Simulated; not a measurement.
# CH4OSeSi at 2 levels of theory: results, times and hardware

CH4OSeSi (SMILES O=[SiH]C[SeH]) has 8 atoms, and is taken here as neutral and with spin multiplicity 1. A run at the r²SCAN-D4/def2-SVP level (98 basis functions) took 1.7 s, on 2 threads of an Arm Neoverse V1. Every run below took under ten seconds.

Neighbour distances include: C–Se 1.98 Å, Si–O 1.51 Å, Si–C 1.90 Å, Se–H 1.45 Å. Single points, computed with an electronic-structure code. Each run used 2 threads of an Arm Neoverse V1.

| Method | Basis | Energy (hartree) | Wall time | Notes |
| --- | --- | --- | --- | --- |
| r²SCAN-D4 | def2-SVP (98 functions) | −2806.20627 | 1.7 s | no search from other starts |
| HF | STO-3G (41 functions) | −2772.65348 | 0.22 s |  |

No ratio is drawn from the two times, since the runs differ in settings.

The r²SCAN-D4/def2-SVP run was launched with `dft run input.yaml --threads 2 --pin off --max-ram 4350MiB --events-out events.jsonl --progress --plain --runs-dir runs`.

Times are wall-clock times, each measured once on a shared host, where other jobs can slow it. The program was a development build of December 2026, and later builds may differ in speed. Unless noted, its times include a search for a lower state from other starts. Results belong to these settings; their convergence is not shown here.
